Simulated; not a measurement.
# Timings for SnSi3: PBE, CCSD(T) and more

SnSi3 has 4 atoms, and is taken here with a charge of −1 and with spin multiplicity 2. A run at the CCSD(T)/def2-TZVPPD level (200 basis functions) took 13 min, on 4 threads of an Arm Neoverse N1, building on an earlier run.

Neighbour distances: Sn–Si 2.61 Å, Si–Si 2.31 to 2.39 Å. Single points, run with an electronic-structure code. Settings: unrestricted; no search from other starts. Each run used 4 threads of an Arm Neoverse N1.

| Method | Basis | Energy (hartree) | Correlation energy (hartree) | Wall time | Notes |
| --- | --- | --- | --- | --- | --- |
| PBE-D4 | def2-TZVPD (185 functions) | −1082.43616 | – | 5.5 s | core potential; started from an earlier run |
| revPBE-D4 | def2-TZVPD (185 functions) | −1082.75241 | – | 5.5 s | core potential; started from an earlier run |
| r²SCAN-D4 | def2-TZVPD (185 functions) | −1082.85985 | – | 15 s | core potential; started from an earlier run |
| HF | STO-3G (54 functions) | −6819.80655 | – | 0.90 s |  |
| PBE0-D4 | def2-TZVPD (185 functions) | −1082.50682 | – | 9.5 s | core potential; started from an earlier run |
| MP2 | def2-TZVPD (185 functions) | −1080.81466 | −0.64792 | 8.5 s | 19 frozen orbitals; core potential; started from an earlier run |
| RPA@PBE | def2-TZVPD (185 functions) | −1081.09943 | −0.98707 | 9.0 s | 19 frozen orbitals; core potential; started from an earlier run |
| CCSD(T) | def2-TZVPPD (200 functions) | −1080.86390 | −0.69705 | 13 min | 19 frozen orbitals; core potential; started from an earlier run |

No ratio to PBE-D4/def2-TZVPD is drawn for the higher levels, because of different settings or a start from an earlier run. The highest filled level lies above zero in at least one run, where the extra charge is then held only by the finite basis. ⟨S²⟩ of the unrestricted determinant reaches 1.06, against 0.75 for a pure spin state.

The CCSD(T)/def2-TZVPPD run was launched with `dft run in.yaml --threads 4 --pin off --events-out ev --progress --plain --max-ram 4787MiB`.

Each time is the wall time of a single run on a host shared with other jobs, which makes it rough. The program was a development build of December 2026, and later builds may differ in speed. Results belong to these settings; their convergence is not shown here.
